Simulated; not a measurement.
# How long does CCSD(T) take for Ge2NH4Cl?

Ge2NH4Cl (SMILES [Cl][Ge-]1[NH2+][GeH2]1) has 8 atoms, and is taken here as neutral and with spin multiplicity 1. A run at the CCSD(T)/def2-SVP level (116 basis functions) finished in 17 s, on 2 threads of an Arm Neoverse V2. Every run below took under a minute.

Neighbour distances include: Ge–Ge 2.53 Å, Ge–Cl 2.27 Å, Ge–N 2.03 to 2.12 Å, Ge–H 1.56 to 1.57 Å. Single points, run with an electronic-structure code. Each run used 2 threads of an Arm Neoverse V2.

| Method | Basis | Energy (hartree) | Correlation energy (hartree) | Wall time | Notes |
| --- | --- | --- | --- | --- | --- |
| MP2 | def2-TZVPP (225 functions) | −4667.99738 | −0.90352 | 7.8 s | 24 frozen orbitals |
| CCSD(T) | def2-SVP (116 functions) | −4667.14172 | −0.80352 | 17 s | 24 frozen orbitals |

No cost ratio is given, since the runs differ in settings.

Another geometry was used too. Neighbour distances include: Ge–Ge 2.65 Å, Ge–Cl 2.15 Å, Ge–N 1.98 to 2.18 Å, Ge–H 1.57 to 1.58 Å. Single point, computed with an electronic-structure code. Settings: def2-SVP (116 functions); no search from other starts. r²SCAN-D4 took 2.8 s on 2 threads of an Arm Neoverse V2. Result: energy −4670.63361 hartree, HOMO–LUMO gap 3.40 eV.

The CCSD(T)/def2-SVP run was launched with `dft run input.yaml --threads 2 --pin off --max-ram 4350MiB --events-out events.jsonl --progress --plain --runs-dir runs`.

Times are wall-clock times, each measured once on a host shared with other jobs, which makes it rough. The times of the program are those of a development build of December 2026. Unless noted, its times include a search for a lower state from other starts. Results belong to these settings; their convergence is not shown here.
